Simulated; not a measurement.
# The cost of calculations on Zn49O47

The system is a supercell of composition Zn49O47 with a charge of +3 per cell. A run at the HSE06 level (96 atoms, 1×1×1 shifted k mesh) took 87 s, on one NVIDIA GB200 GPU and 8 threads of an Arm Neoverse V2. Every run below took under five minutes.

Cell: 96 atoms, edges of 9.690, 11.189 and 10.429 Å, angles of 90°, 11.78 Å³ per atom. Single point with forces, populations and analysis of states, run with an electronic-structure code. Settings: plane waves to 420 eV with PAW; a 1×1×1 shifted k mesh; spin-polarised; symmetry off. HSE06 took 87 s on one NVIDIA GB200 GPU and 8 threads of an Arm Neoverse V2. Result: gap 0.44 eV, largest force 1.339 eV/Å, net moment 1.00 μB.

At one k point in this cell, the results of HSE06 may be off. The forces show that the atoms are well away from equilibrium.

Starting cell: 96 atoms, edges of 9.690, 11.189 and 10.429 Å, angles of 90°, 11.78 Å³ per atom. Its atoms' positions may differ from those above. Relaxation of the atoms, computed with an electronic-structure code. Further output: populations. Settings: plane waves to 420 eV with PAW; a 1×1×1 shifted k mesh; spin-polarised; symmetry off. PBEsol took 17 s on one NVIDIA GB200 GPU and 8 threads of an Arm Neoverse V2. Result: gap 0.03 eV, net moment 0.60 μB.

The HSE06 run was launched with `dft run in.yaml --threads 8 --pin off --max-ram 118750MiB --runs-dir r --events-out ev --progress --plain --backend cuda --devices 0, --max-vram 170GiB`.

Times are wall-clock times, each measured once on a shared host, where other jobs can slow it. Other jobs may have used the GPU too. The times of the program are those of a development build of December 2026. With spin, its times can include a search for a lower state. Gaps lie between the cell's highest filled and lowest empty level on the k mesh. Results belong to these settings; their convergence is not shown here.
